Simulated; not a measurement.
# The cost of calculations on W4Si2

W4Si2 has 6 atoms, and is taken here with a charge of +1 and with spin multiplicity 2. A run at the PBE0-D4/def2-TZVP level (234 basis functions) finished in 36 s, on 4 threads of an Arm Neoverse V1. Every run below took under a minute.

Neighbour distances: W–W 2.34 to 3.03 Å, W–Si 2.42 to 2.59 Å. Single points, computed with an electronic-structure code. Settings: def2-TZVP (234 functions); unrestricted; no search from other starts; core potential. Hardware for each run: 4 threads of an Arm Neoverse V1.

| Method | Energy (hartree) | Wall time | Notes |
| --- | --- | --- | --- |
| PBE-D4 | −847.07621 | 14 s | started from an earlier run |
| r²SCAN-D4 | −847.22637 | 33 s | started from an earlier run |
| PBE0-D4 | −846.84866 | 36 s |  |

No ratio to PBE-D4 is drawn for r²SCAN-D4 or PBE0-D4, because of different settings or a start from an earlier run.

The PBE0-D4 run was launched with `dft run in.yaml --threads 4 --pin off --events-out ev --progress --plain --max-ram 4787MiB`.

Each time is the wall time of a single run on a host shared with other jobs, which makes it rough. The times of the program are those of a development build of December 2026. The results hold for the settings shown, and need not be converged.
